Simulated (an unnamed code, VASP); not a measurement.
What PBE cost for TlSi31

The system is a supercell of composition TlSi31 with a charge of −1 per cell.

Cell: 32 atoms, edges of 9.474 Å, angles of 109.5°, 20.46 Å³ per atom. Single points with forces, run with the unnamed code. Settings: a 1×1×1 shifted k mesh; no spin polarisation. Hardware for each run: one NVIDIA H100 GPU and 2 threads of an AMD EPYC 7R13 (Zen 3).

Method  Basis                         Gap (eV)  Largest force (eV/Å)  Wall time
LDA     PAW (an earlier set), 420 eV  1.39      0.130                 2.1 s
PBE     PAW (an earlier set), 550 eV  1.47      0.005                 1.9 s
r²SCAN  PAW (an earlier set), 500 eV  1.69      0.075                 2.3 s

No ratio to PBE is drawn for r²SCAN, since the runs differ in settings.

Another structure of this composition: 32 atoms, edges of 9.400 Å, angles of 109.5°, 19.98 Å³ per atom. Single point with forces, stress and fields on a grid, run with VASP 6.6.1. Settings: plane waves to 520 eV with PAW (Si, Tl_d); a 2×2×2 k mesh; no spin polarisation; HSE06 (PRECFOCK = Fast). Result: largest force 0.074 eV/Å.

Another structure of this composition, at the start: 32 atoms, edges of 9.429 Å, angles of 109.5°, 20.16 Å³ per atom. Relaxation of the atoms, run with the unnamed code. Settings: plane waves to 500 eV with PAW; a 2×2×2 shifted k mesh; no spin polarisation. r²SCAN took 3.2 min on 8 threads of an AMD EPYC (Zen 3). Result: gap 0.97 eV.

Each step of the HSE06 run was launched with:
    mpirun -np 1 vasp_std > vasp.out

Each time is the wall time of a single run on a host shared with other jobs, which makes it rough. Other jobs may have used the GPU too. The times of the unnamed code are those of a development build of December 2026. Gaps lie between the cell's highest filled and lowest empty level on the k mesh. The 1×1×1 mesh is coarse, and a denser one would cost more. The results hold for the settings shown, and need not be converged.
